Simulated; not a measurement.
# What PBE and MP2 cost for Be3Se3

Be3Se3 has 6 atoms, and is taken here with a charge of −1 and with spin multiplicity 2. A run at the MP2/def2-TZVPD level (237 basis functions) finished in 41 s, on 4 threads of an Arm Neoverse V2, building on an earlier run.

Neighbour distances: Be–Se 1.98 to 2.06 Å, Be–Be 2.08 Å. Single points, run with an electronic-structure code. Settings: def2-TZVPD (237 functions); unrestricted; no search from other starts; started from an earlier run. Each one ran with 4 threads of an Arm Neoverse V2.

| Method | Energy (hartree) | Correlation energy (hartree) | Wall time | Notes |
| --- | --- | --- | --- | --- |
| PBE-D4 | −7247.96092 | – | 39 s | also forces |
| r²SCAN-D4 | −7249.06838 | – | 1.8 min |  |
| BHLYP-D4 | −7249.07714 | – | 62 s |  |
| PBE0-D4 | −7248.19709 | – | 2.3 min |  |
| MP2 | −7244.64000 | −0.96735 | 41 s | 27 frozen orbitals |

No ratio to PBE-D4 is drawn for the higher levels, since the runs differ in settings.

The MP2 run was launched with `dft run in.yaml --threads 4 --pin off --events-out ev --progress --plain --max-ram 4787MiB`.

Times are wall-clock times, each measured once on a host shared with other jobs, which makes it rough. The times of the program are those of a development build of December 2026. Results belong to these settings; their convergence is not shown here.
